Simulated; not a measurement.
# How long does r²SCAN take for NaSi2H5?

NaSi2H5 (SMILES [NaH-][SiH+][SiH3]) has 8 atoms, and is taken here as neutral and with spin multiplicity 1. A run at the r²SCAN-D4/def2-SVP level (76 basis functions) took 2.8 s, on 1 thread of an Arm Neoverse V1.

Neighbour distances: Si–Si 2.29 Å, Na–Si 2.99 Å, Si–H 1.47 to 1.49 Å, Na–H 1.59 Å. Single points, run with an electronic-structure code. Each run used 1 thread of an Arm Neoverse V1.

| Method | Basis | Energy (hartree) | Wall time | Notes |
| --- | --- | --- | --- | --- |
| r²SCAN-D4 | def2-SVP (76 functions) | −743.84369 | 2.8 s | no search from other starts |
| HF | STO-3G (32 functions) | −733.80273 | 0.16 s |  |

No ratio is drawn from the two times, since the runs differ in settings.

The r²SCAN-D4/def2-SVP run was launched with `dft run input.yaml --threads 1 --pin off --max-ram 2610MiB --events-out events.jsonl --progress --plain --runs-dir runs`.

Each time is the wall time of a single run on a shared host, where other jobs can slow it. The times of the program are those of a development build of December 2026. Unless noted, its times include a search for a lower state from other starts. The results hold for the settings shown, and need not be converged.
